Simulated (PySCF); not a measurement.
# How long does CAM-B3LYP take for NdH2OCl3?

NdH2OCl3 has 7 atoms, and is taken here with a charge of +1 and with spin multiplicity 1. A run at the CAM-B3LYP level (108 basis functions) needed 25 s in PySCF, on 2 threads of an Intel Xeon at 2.5 GHz (Skylake/Cascade Lake), building on an earlier run. Every run below took under a minute.

Neighbour distances: Nd–Cl 2.41 Å, Nd–O 2.36 Å, O–H 0.97 Å. Single points with forces, computed with PySCF 2.14.0. Settings: Nd lcecp-2-SVP with ECP48, Cl def2-SVP, O def2-SVP, H def2-SVP (108 functions); density fitting; 2 f electrons in the core, outside the multiplicity; started from an earlier run. Each one ran with 2 threads of an Intel Xeon at 2.5 GHz (Skylake/Cascade Lake).

| Method | Energy (hartree) | HOMO–LUMO gap (eV) | Wall time |
| --- | --- | --- | --- |
| PBE | −1495.88935 | 4.34 | 24 s |
| CAM-B3LYP | −1496.47000 | 8.67 | 25 s |

No cost ratio is given, because of a start from an earlier run.

The CAM-B3LYP run was launched with `OMP_NUM_THREADS=2 python run.py`.

Each time is the wall time of a single run on a shared host, where other jobs can slow it. Results belong to these settings; their convergence is not shown here.
